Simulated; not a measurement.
# How long does HSE06 take for CuSi11HO24?

The system is a supercell of composition CuSi11HO24. A run at the HSE06 level (37 atoms, 1×1×1 shifted k mesh) finished in 1.9 min, on 8 threads of an Arm Neoverse V1, building on an earlier run.

Cell: 37 atoms, edges of 7.454, 7.454 and 10.042 Å, angles of 70.3°, 70.3° and 71.4°, 13.00 Å³ per atom. Single points with forces, computed with an electronic-structure code. Settings: a 1×1×1 shifted k mesh; spin-polarised; total moment held. Each one ran with 8 threads of an Arm Neoverse V1.
- PBE (plane waves to 550 eV with PAW (an earlier set)): 9.7 s; gap 0.77 eV, largest force 0.015 eV/Å, net moment 2.00 μB
- r²SCAN (plane waves to 500 eV with PAW (an earlier set)): 15 s; gap 1.07 eV, largest force 0.434 eV/Å, net moment 2.00 μB
- HSE06 (plane waves to 420 eV with PAW (an earlier set); started from an earlier run; also populations, field gradients and analysis of states): 1.9 min; gap 2.32 eV, largest force 0.678 eV/Å, net moment 2.00 μB

No ratio to PBE is drawn for r²SCAN or HSE06, since the runs differ in settings.

The HSE06 run was launched with `dft run input.yaml --threads 8 --pin off --max-ram 19783MiB --backend cpu --events-out ev --progress --plain --runs-dir out`.

Each time is the wall time of a single run on a shared host, where other jobs can slow it. The program was a development build of December 2026, and later builds may differ in speed. With spin, its times can include a search for a lower state. Gaps lie between the cell's highest filled and lowest empty level on the k mesh. The 1×1×1 mesh is coarse, and a denser one would cost more. Results belong to these settings; their convergence is not shown here.
